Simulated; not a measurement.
CH3F2LiSi at 3 levels of theory: results, times and hardware

CH3F2LiSi (SMILES [Li][Si](C)(F)F) has 8 atoms, and is taken here as neutral and with spin multiplicity 1. A run at the CCSD(T)/def2-TZVP level (162 basis functions) needed 50 s, on 2 threads of an Arm Neoverse V1. Every run below took under a minute.

Neighbour distances: Si–F 1.64 Å, Si–C 1.90 Å, Li–Si 2.50 Å, C–H 1.10 Å. Single points, computed with an electronic-structure code. Each run used 2 threads of an Arm Neoverse V1.

Method   Basis                       Energy (hartree)  Correlation energy (hartree)  HOMO–LUMO gap (eV)  Dipole (D)  Wall time  Notes
PBE0     def2-TZVPD (204 functions)  −536.48063        –                             4.03                7.97        6.6 s      also forces
CCSD(T)  def2-TZVP (162 functions)   −536.00368        −0.87859                      –                   –           50 s       8 frozen orbitals

No cost ratio is given, since the runs differ in settings.

Another geometry was used too. Neighbour distances: Si–F 1.66 Å, Si–C 1.91 Å, Li–Si 2.42 Å, C–H 1.09 Å. Single point, computed with an electronic-structure code. Settings: def2-SVP (84 functions); no search from other starts. r²SCAN-D4 took 1.7 s on 2 threads of an Arm Neoverse V1. Result: energy −536.29418 hartree.

The CCSD(T)/def2-TZVP run was launched with:
    dft run input.yaml --threads 2 --pin off --max-ram 4350MiB --events-out events.jsonl --progress --plain --runs-dir runs

Each time is the wall time of a single run on a shared host, where other jobs can slow it. The program was a development build of December 2026, and later builds may differ in speed. Unless noted, its times include a search for a lower state from other starts. The results hold for the settings shown, and need not be converged.
